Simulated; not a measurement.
# The cost of calculations on C6H3Ga

C6H3Ga has 10 atoms, and is taken here as neutral and with spin multiplicity 1. A run at the CCSD(T)/def2-SVP level (131 basis functions) took 38 s, on 2 threads of an Arm Neoverse V2. Every run below took under a minute.

Neighbour distances: Ga–C 2.07 Å, C–C 1.22 to 1.40 Å, C–H 1.07 to 1.10 Å. Single points, computed with an electronic-structure code. Each run used 2 threads of an Arm Neoverse V2.
- PBE0 (def2-SVPD, 182 functions; also forces): 8.1 s; energy −2154.18888 hartree, HOMO–LUMO gap 3.98 eV, dipole 1.41 D
- MP2 (def2-TZVPP, 276 functions; 15 frozen orbitals): 15 s; energy −2153.23557 hartree, correlation energy −1.10945 hartree
- CCSD(T) (def2-SVP, 131 functions; 15 frozen orbitals): 38 s; energy −2152.63931 hartree, correlation energy −1.01597 hartree

No ratio to PBE0/def2-SVPD is drawn for MP2/def2-TZVPP or CCSD(T)/def2-SVP, since the runs differ in settings.

Another geometry was used too. Neighbour distances: Ga–C 2.16 Å, C–C 1.21 to 1.39 Å, C–H 1.05 to 1.10 Å. Single point, run with an electronic-structure code. Settings: def2-SVP (131 functions); no search from other starts. r²SCAN-D4 took 2.4 s on 2 threads of an Arm Neoverse V2. Result: energy −2154.56368 hartree, HOMO–LUMO gap 2.69 eV.

The CCSD(T)/def2-SVP run was launched with `dft run input.yaml --threads 2 --pin off --max-ram 6090MiB --events-out events.jsonl --progress --plain --runs-dir runs`.

Times are wall-clock times, each measured once on a shared host, where other jobs can slow it. The program was a development build of December 2026, and later builds may differ in speed. Unless noted, its times include a search for a lower state from other starts. The results hold for the settings shown, and need not be converged.
